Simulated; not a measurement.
# EuIn3: results and run times by method

The system is a crystal of composition EuIn3. A relaxation of cell and atoms at the r²SCAN level (4 atoms, 10×10×10 k mesh) finished in 2.4 min, on 1 thread of an Intel Xeon 6975P-C (Granite Rapids).

Starting cell: 4 atoms, space group Pm-3m, edges of 4.719 Å, angles of 90°, 26.26 Å³ per atom. Relaxations of cell and atoms, run with an electronic-structure code. Further output: populations. Settings: a 10×10×10 k mesh; spin-polarised.

| Method | Basis | Relaxed volume (Å³/atom) | Gap (eV) | Net moment (μB) | Wall time | Hardware |
| --- | --- | --- | --- | --- | --- | --- |
| PBE | PAW, 420 eV | 26.79 | none | 7.01 | 97 s | 1 thread, Arm Neoverse V2 |
| r²SCAN | PAW, 500 eV | 26.07 | none | 7.07 | 2.4 min | 1 thread, Intel Xeon 6975P-C (Granite Rapids) |

No cost ratio is given, since the runs differ in hardware and settings.

The r²SCAN run was launched with `dft run input.yaml --threads 1 --pin off --max-ram 2560MiB --backend cpu --events-out ev --progress --plain --runs-dir out`.

Times are wall-clock times, each measured once on a shared host, where other jobs can slow it. The times of the program are those of a development build of December 2026. With spin, its times can include a search for a lower state. Some runs may not have reached the lowest state. The results hold for the settings shown, and need not be converged.
